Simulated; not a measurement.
# How long does r²SCAN take for KIr4?

The system is a crystal of composition KIr4. A run at the r²SCAN level (5 atoms, 12×12×4 k mesh) needed 80 s, on 1 thread of an Arm Neoverse V1. Every run below took under five minutes.

Cell: 5 atoms, space group R-3m, edges of 2.763, 2.763 and 12.514 Å, angles of 96.3°, 96.3° and 60°, 16.42 Å³ per atom. Single points with forces and stress, computed with an electronic-structure code. Settings: a 12×12×4 k mesh; no spin polarisation. Each one ran with 1 thread of an Arm Neoverse V1.

| Method | Basis | Gap (eV) | Pressure (GPa) | Largest force (eV/Å) | Wall time | Notes |
| --- | --- | --- | --- | --- | --- | --- |
| PBE | PAW, 420 eV | none | 0.0 | 0.002 | 2.3 min | also bands on a path, DOS, Bader charges, populations and fields on a grid |
| r²SCAN | PAW, 500 eV | none | −5.2 | 0.228 | 80 s |  |

No ratio is drawn from the two times, since the runs differ in settings.

The r²SCAN run was launched with `dft run input.yaml --threads 1 --pin off --max-ram 2560MiB --backend cpu --events-out ev --progress --plain --runs-dir out`.

Each time is the wall time of a single run on a host shared with other jobs, which makes it rough. The times of the program are those of a development build of December 2026. Results belong to these settings; their convergence is not shown here.
